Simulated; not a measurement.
# Timings for C2H7InO2: PBE0 and B2PLYP

C2H7InO2 has 12 atoms, and is taken here with a charge of −1 and with spin multiplicity 2. A run at the B2PLYP/def2-TZVPP level (272 basis functions) needed 59 s, on 4 threads of an Arm Neoverse V1. Every run below took under a minute.

Neighbour distances include: In–O 2.01 Å, In–C 2.15 Å, C–C 1.52 Å, O–H 0.96 Å. Single point, computed with an electronic-structure code. Settings: def2-SVPD (174 functions); unrestricted; no search from other starts; core potential. PBE0 took 6.9 s on 2 threads of an Arm Neoverse V1. Result: energy −420.61267 hartree.

Another geometry was used too. Neighbour distances include: In–O 1.99 Å, In–C 2.14 Å, C–C 1.52 Å, O–H 0.96 Å. Single point with forces, run with an electronic-structure code. Settings: def2-TZVPP (272 functions); unrestricted; no search from other starts; core potential. B2PLYP (8 frozen orbitals) took 59 s on 4 threads of an Arm Neoverse V1. Result: energy −420.73314 hartree.

The B2PLYP/def2-TZVPP run was launched with `dft run in.yaml --threads 4 --pin off --events-out ev --progress --plain --max-ram 10444MiB`.

Each time is the wall time of a single run on a shared host, where other jobs can slow it. The program was a development build of December 2026, and later builds may differ in speed. Results belong to these settings; their convergence is not shown here.
